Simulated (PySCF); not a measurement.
# C5H4O3: results and run times by method

C5H4O3 (SMILES O=Cc1coc(O)c1) has 12 atoms, and is taken here as neutral and with spin multiplicity 1. An NMR calculation at the B3LYP/pcSseg-1 level (156 basis functions) finished in 20 s in PySCF, on 1 thread of an AMD EPYC 7B13 (Zen 3). Every run below took under a minute.

Neighbour distances: C–O 1.20 to 1.35 Å, C–C 1.36 to 1.45 Å, O–H 0.97 Å, C–H 1.07 to 1.11 Å. NMR calculation, computed with PySCF 2.14.0 (with in-house routines). Settings: pcSseg-1 (156 functions); density fitting; continuum solvent, chloroform. B3LYP took 20 s on 1 thread of an AMD EPYC 7B13 (Zen 3). Result: mean C shielding 36.3 ppm, mean H shielding 24.49 ppm, HOMO–LUMO gap 4.47 eV.

Another geometry was used too. Neighbour distances: C–O 1.20 to 1.36 Å, C–C 1.36 to 1.46 Å, O–H 0.97 Å, C–H 1.08 to 1.11 Å. NMR calculation, run with PySCF 2.14.0 (with in-house routines). Settings: cc-pVDZ (132 functions); density fitting. OPBE took 22 s on 1 thread of an AMD EPYC 7B13 (Zen 3). Result: mean C shielding 66.5 ppm, mean H shielding 24.88 ppm, HOMO–LUMO gap 3.20 eV.

Each time is the wall time of a single run on a host shared with other jobs, which makes it rough. Results belong to these settings; their convergence is not shown here.
